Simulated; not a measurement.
# What PBE and CCSD(T) cost for C3H6N

C3H6N has 10 atoms, and is taken here with a charge of +1 and with spin multiplicity 1. A run at the CCSD(T)/def2-TZVPP level (208 basis functions) finished in 77 s, on 2 threads of an Arm Neoverse V1.

Neighbour distances: C–N 1.24 to 1.25 Å, C–C 1.48 Å, C–H 1.09 to 1.10 Å. Single points, run with an electronic-structure code. Settings: def2-TZVPP (208 functions). Each one ran with 2 threads of an Arm Neoverse V1.
- PBE-D4: 2.1 s; energy −172.22508 hartree
- r²SCAN-D4: 4.0 s; energy −172.34032 hartree
- B3LYP-D4: 2.4 s; energy −172.46003 hartree
- PBE0-D4: 2.6 s; energy −172.23731 hartree, HOMO–LUMO gap 8.00 eV
- ωB97M-V: 8.5 s; energy −172.35899 hartree
- CCSD(T) (4 frozen orbitals): 77 s; energy −172.07243 hartree, correlation energy −0.73533 hartree

On like hardware and at like settings, r²SCAN-D4 took about 1.9 times as long as PBE-D4, ωB97M-V about 4.1 times and CCSD(T) about 37 times.

The CCSD(T) run was launched with `dft run in.yaml --threads 2 --pin off --events-out ev --progress --plain --max-ram 4352MiB`.

Each time is the wall time of a single run on a host shared with other jobs, which makes it rough. The times of the program are those of a development build of December 2026. Unless noted, its times include a search for a lower state from other starts. Results belong to these settings; their convergence is not shown here.
